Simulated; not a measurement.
# Timings for C4H8SSeSi: r²SCAN, CCSD(T) and more

C4H8SSeSi (SMILES CC#C[SiH](S)[Se]C) has 15 atoms, and is taken here as neutral and with spin multiplicity 1. A run at the CCSD(T)/def2-SVP level (164 basis functions) needed 52 s, on 4 threads of an Arm Neoverse V1. Every run below took under a minute.

Neighbour distances include: Si–Se 2.29 Å, C–Se 1.98 Å, Si–S 2.17 Å, Si–C 1.83 Å. Single points, computed with an electronic-structure code. Each one ran with 4 threads of an Arm Neoverse V1.

| Method | Basis | Energy (hartree) | Correlation energy (hartree) | Wall time | Notes |
| --- | --- | --- | --- | --- | --- |
| MP2 | def2-TZVPP (368 functions) | −3243.75892 | −1.21949 | 14 s | 23 frozen orbitals |
| CCSD(T) | def2-SVP (164 functions) | −3242.92249 | −1.09721 | 52 s | 23 frozen orbitals |

No ratio is drawn from the two times, since the runs differ in settings.

Another geometry was used too. Neighbour distances include: Si–Se 2.29 Å, C–Se 1.96 Å, Si–S 2.17 Å, Si–C 1.84 Å. Single point, computed with an electronic-structure code. Settings: def2-SVP (164 functions); no search from other starts. r²SCAN-D4 took 2.5 s on 4 threads of an Arm Neoverse V1. Result: energy −3245.70610 hartree.

The CCSD(T)/def2-SVP run was launched with `dft run input.yaml --threads 4 --pin off --max-ram 7830MiB --events-out events.jsonl --progress --plain --runs-dir runs`.

Times are wall-clock times, each measured once on a shared host, where other jobs can slow it. The times of the program are those of a development build of December 2026. Unless noted, its times include a search for a lower state from other starts. The results hold for the settings shown, and need not be converged.
